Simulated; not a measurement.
# The cost of calculations on Zr3N2O3

The system is a crystal of composition Zr3N2O3. A run at the HSE06 level (16 atoms, 4×4×2 k mesh) finished in 2.5 min, on one NVIDIA H100 GPU and 2 threads of an AMD EPYC 7R13 (Zen 3). Every run below took under five minutes.

Cell: 16 atoms, space group Cm, edges of 5.673, 5.673 and 10.655 Å, angles of 90.4°, 90.4° and 41.9°, 14.30 Å³ per atom. Single points with forces, stress and bands on a path, run with an electronic-structure code. Settings: no spin polarisation. Hardware for each run: one NVIDIA H100 GPU and 2 threads of an AMD EPYC 7R13 (Zen 3).

| Method | Basis | k mesh | Gap (eV) | Pressure (GPa) | Largest force (eV/Å) | Wall time | Notes |
| --- | --- | --- | --- | --- | --- | --- | --- |
| PBE | PAW, 420 eV | 6×6×4 | 2.67 | 2.2 | 0.103 | 20 s | also fields on a grid |
| r²SCAN | PAW, 500 eV | 6×6×4 | 3.10 | 0.0 | 0.002 | 30 s |  |
| HSE06 | PAW, 420 eV | 4×4×2 | 3.95 | −2.1 | 0.148 | 2.5 min |  |
| PBE0 | PAW, 420 eV | 4×4×2 | 4.68 | −2.1 | 0.144 | 1.8 min |  |

No ratio to PBE is drawn for r²SCAN, HSE06 or PBE0, since the runs differ in settings.

Starting cell: 16 atoms, space group Cm, edges of 5.732, 5.732 and 10.760 Å, angles of 90.5°, 90.5° and 41.1°, 14.53 Å³ per atom. Relaxation of cell and atoms, run with an electronic-structure code. Further output: fields on a grid. Settings: plane waves to 500 eV with PAW; a 6×6×2 k mesh; no spin polarisation. r²SCAN took 17 s on one NVIDIA H100 GPU and 2 threads of an AMD EPYC 7R13 (Zen 3). Result: relaxed volume 14.35 Å³/atom, gap 3.27 eV.

Times are wall-clock times, each measured once on a host shared with other jobs, which makes it rough. Other jobs may have used the GPU too. The program was a development build of December 2026, and later builds may differ in speed. Gaps are read on the k mesh, which can miss the band edges. The results hold for the settings shown, and need not be converged.
